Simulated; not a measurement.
# Pb3SnSe4: results and run times by method

The system is a crystal of composition Pb3SnSe4. A run at the r²SCAN level (8 atoms, 6×6×6 k mesh) needed 27 s, on 2 threads of an Arm Neoverse V2. Every run below took under a minute.

Cell: 8 atoms, space group I4/mmm, edges of 7.522 Å, angles of 131.8°, 131.8° and 70.5°, 28.97 Å³ per atom. Single points with forces and stress, run with an electronic-structure code. Settings: a 6×6×6 k mesh; no spin polarisation. Each run used 2 threads of an Arm Neoverse V2.

| Method | Basis | Gap (eV) | Pressure (GPa) | Largest force (eV/Å) | Wall time | Notes |
| --- | --- | --- | --- | --- | --- | --- |
| PBE | PAW, 420 eV | 0.02 | 0.9 | 0.009 | 17 s | also bands on a path |
| r²SCAN | PAW, 500 eV | 0.08 | 0.0 | 0.000 | 27 s |  |

No ratio is drawn from the two times, since the runs differ in settings.

The r²SCAN run was launched with `dft run input.yaml --threads 2 --pin off --max-ram 3686MiB --backend cpu --events-out ev --progress --plain --runs-dir out`.

Each time is the wall time of a single run on a host shared with other jobs, which makes it rough. The program was a development build of December 2026, and later builds may differ in speed. Gaps are read on the k mesh, which can miss the band edges. Results belong to these settings; their convergence is not shown here.
